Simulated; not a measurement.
# What r²SCAN and CCSD(T) cost for Si2H3OBrCl

Si2H3OBrCl (SMILES [SiH2+]O[SiH](Cl)Br) has 8 atoms, and is taken here with a charge of +1 and with spin multiplicity 1. A run at the CCSD(T)/def2-SVP level (115 basis functions) finished in 13 s, on 2 threads of an Intel Xeon Platinum 8259CL (Cascade Lake). Every run below took under a minute.

Neighbour distances: Si–Br 2.19 Å, Si–Cl 2.03 Å, Si–O 1.58 to 1.75 Å, Si–H 1.47 Å. Single points, run with an electronic-structure code. Hardware for each run: 2 threads of an Intel Xeon Platinum 8259CL (Cascade Lake).
- MP2 (def2-TZVPP, 247 functions; 25 frozen orbitals): 11 s; energy −3687.27385 hartree, correlation energy −0.90396 hartree
- CCSD(T) (def2-SVP, 115 functions; 25 frozen orbitals): 13 s; energy −3686.35091 hartree, correlation energy −0.76910 hartree

No cost ratio is given, since the runs differ in settings.

Another geometry was used too. Neighbour distances: Si–Br 2.17 Å, Si–Cl 1.96 Å, Si–O 1.55 to 1.76 Å, Si–H 1.44 to 1.45 Å. Single point, computed with an electronic-structure code. Settings: def2-SVP (115 functions); no search from other starts. r²SCAN-D4 took 3.3 s on 2 threads of an Intel Xeon Platinum 8259CL (Cascade Lake). Result: energy −3689.39883 hartree, HOMO–LUMO gap 2.86 eV.

The CCSD(T)/def2-SVP run was launched with `dft run input.yaml --threads 2 --pin off --max-ram 4350MiB --events-out events.jsonl --progress --plain --runs-dir runs`.

Times are wall-clock times, each measured once on a host shared with other jobs, which makes it rough. The program was a development build of December 2026, and later builds may differ in speed. Unless noted, its times include a search for a lower state from other starts. The results hold for the settings shown, and need not be converged.
